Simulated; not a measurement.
# C2H3FGe2: results and run times by method

C2H3FGe2 has 8 atoms, and is taken here as neutral and with spin multiplicity 1. A run at the r²SCAN-D4/def2-SVP level (121 basis functions) finished in 9.6 s, on 2 threads of an AMD EPYC (Zen 3). Every run below took under ten seconds.

Neighbour distances include: Ge–F 2.09 to 2.11 Å, Ge–C 1.97 Å, C–C 1.21 Å, Ge–H 1.64 Å. No bond of normal length joins C2H2FGe2 and H, which come within 1.90 Å. Single points, computed with an electronic-structure code. Each run used 2 threads of an AMD EPYC (Zen 3).

| Method | Basis | Energy (hartree) | Wall time | Notes |
| --- | --- | --- | --- | --- |
| r²SCAN-D4 | def2-SVP (121 functions) | −4331.02759 | 9.6 s | no search from other starts |
| HF | STO-3G (54 functions) | −4277.91231 | 2.4 s |  |

No cost ratio is given, since the runs differ in settings.

The r²SCAN-D4/def2-SVP run was launched with `dft run input.yaml --threads 2 --pin off --max-ram 4350MiB --events-out events.jsonl --progress --plain --runs-dir runs`.

Times are wall-clock times, each measured once on a shared host, where other jobs can slow it. The times of the program are those of a development build of December 2026. Unless noted, its times include a search for a lower state from other starts. Results belong to these settings; their convergence is not shown here.
